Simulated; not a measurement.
# CHClGeIn: results and run times by method

CHClGeIn (SMILES [Cl][In][CH]=[Ge]) has 5 atoms, and is taken here as neutral and with spin multiplicity 2. A run at the r²SCAN-D4/def2-SVP level (95 basis functions) finished in 2.1 s, on 2 threads of an Intel Xeon 6975P-C (Granite Rapids).

Neighbour distances: In–Cl 2.40 Å, In–C 2.45 Å, Ge–C 1.78 Å, C–H 1.08 Å. Single points, computed with an electronic-structure code. Settings: unrestricted. Each run used 2 threads of an Intel Xeon 6975P-C (Granite Rapids).
- r²SCAN-D4 (def2-SVP, 95 functions; no search from other starts; core potential): 2.1 s; energy −2765.59512 hartree
- HF (STO-3G, 60 functions): 4.5 s; energy −8227.15937 hartree

No ratio is drawn from the two times, since the runs differ in settings. ⟨S²⟩ of the unrestricted determinant reaches 1.40, against 0.75 for a pure spin state.

The r²SCAN-D4/def2-SVP run was launched with `dft run input.yaml --threads 2 --pin off --max-ram 4350MiB --events-out events.jsonl --progress --plain --runs-dir runs`.

Each time is the wall time of a single run on a host shared with other jobs, which makes it rough. The times of the program are those of a development build of December 2026. Unless noted, its times include a search for a lower state from other starts. Results belong to these settings; their convergence is not shown here.
